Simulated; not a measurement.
# CH3F2NSi at 11 levels of theory: results, times and hardware

CH3F2NSi (SMILES FC=N[SiH2]F) has 8 atoms, and is taken here as neutral and with spin multiplicity 1. A run at the CCSD(T)/def2-TZVPP level (208 basis functions) took 2.1 min, on 2 threads of an Arm Neoverse V1. Every run below took under five minutes.

Neighbour distances include: Si–F 1.60 Å, Si–N 1.71 Å, C–F 1.33 Å, C–N 1.23 Å. Single points, computed with an electronic-structure code. Each run used 2 threads of an Arm Neoverse V1.

| Method | Basis | Energy (hartree) | Correlation energy (hartree) | HOMO–LUMO gap (eV) | Dipole (D) | Wall time | Notes |
| --- | --- | --- | --- | --- | --- | --- | --- |
| LDA | def2-TZVPP (208 functions) | −580.81830 | – | 5.12 | – | 1.7 s |  |
| revPBE-D4 | def2-TZVPP (208 functions) | −583.90851 | – | 5.23 | – | 2.4 s |  |
| B97M-V | def2-TZVPP (208 functions) | −583.89631 | – | 5.94 | – | 13 s |  |
| r²SCAN-D4 | def2-TZVPP (208 functions) | −583.89329 | – | 5.73 | 0.70 | 6.0 s | also forces |
| BHLYP-D4 | def2-TZVPP (208 functions) | −583.93384 | – | 10.43 | – | 3.4 s |  |
| HSE06-D4 | def2-TZVPP (208 functions) | −583.61187 | – | 6.99 | – | 3.5 s |  |
| PBE0-D4 | def2-TZVPP (208 functions) | −583.63145 | – | 7.79 | – | 3.2 s |  |
| PBE-QIDH | def2-TZVPP (208 functions) | −583.50563 | – | – | – | 6.5 s | 9 frozen orbitals |
| MP2 | def2-QZVPP (388 functions) | −583.16808 | −1.04976 | – | – | 23 s | 9 frozen orbitals |
| RPA@PBE | def2-TZVPP (208 functions) | −583.54189 | −1.51457 | – | – | 5.5 s | 9 frozen orbitals |
| CCSD(T) | def2-TZVPP (208 functions) | −583.11896 | −1.02359 | – | – | 2.1 min | 9 frozen orbitals |

On like hardware and at like settings, PBE-QIDH/def2-TZVPP took about 3.9 times as long as LDA/def2-TZVPP, RPA@PBE/def2-TZVPP about 3.3 times and CCSD(T)/def2-TZVPP about 75 times. No ratio to LDA/def2-TZVPP is drawn for r²SCAN-D4/def2-TZVPP or MP2/def2-QZVPP, since the runs differ in settings.

The CCSD(T)/def2-TZVPP run was launched with `dft run in.yaml --threads 2 --pin off --events-out ev --progress --plain --max-ram 4352MiB`.

Times are wall-clock times, each measured once on a host shared with other jobs, which makes it rough. The program was a development build of December 2026, and later builds may differ in speed. Unless noted, its times include a search for a lower state from other starts. Results belong to these settings; their convergence is not shown here.
